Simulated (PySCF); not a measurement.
# What CAM-B3LYP and PBE0 cost for C6H12O2

C6H12O2 (SMILES CCOC(=O)C(C)C) has 20 atoms, and is taken here as neutral and with spin multiplicity 1. An NMR calculation at the PBE0/pcSseg-1 level (196 basis functions) needed 27 s in PySCF, on 1 thread of an Arm Neoverse V2. Every run below took under five minutes.

Neighbour distances: C–O 1.20 to 1.43 Å, C–C 1.51 to 1.53 Å, C–H 1.10 Å. TDDFT calculation with polarisability, computed with PySCF 2.14.0 (with in-house routines). Settings: def2-SVPD (262 functions); density fitting; continuum solvent, dimethylsulfoxide. CAM-B3LYP (6 singlets) took 82 s on 1 thread of an Arm Neoverse V2. Result: lowest singlet excitation 6.03 eV, HOMO–LUMO gap 10.74 eV.

The geometry is the same as above. NMR calculation, run with PySCF 2.14.0 (with in-house routines). Settings: pcSseg-1 (196 functions); density fitting; continuum solvent, dimethylsulfoxide. PBE0 took 27 s on 1 thread of an Arm Neoverse V2. Result: mean C shielding 128.3 ppm, mean H shielding 29.47 ppm, HOMO–LUMO gap 8.31 eV.

Each time is the wall time of a single run on a shared host, where other jobs can slow it. The results hold for the settings shown, and need not be converged.
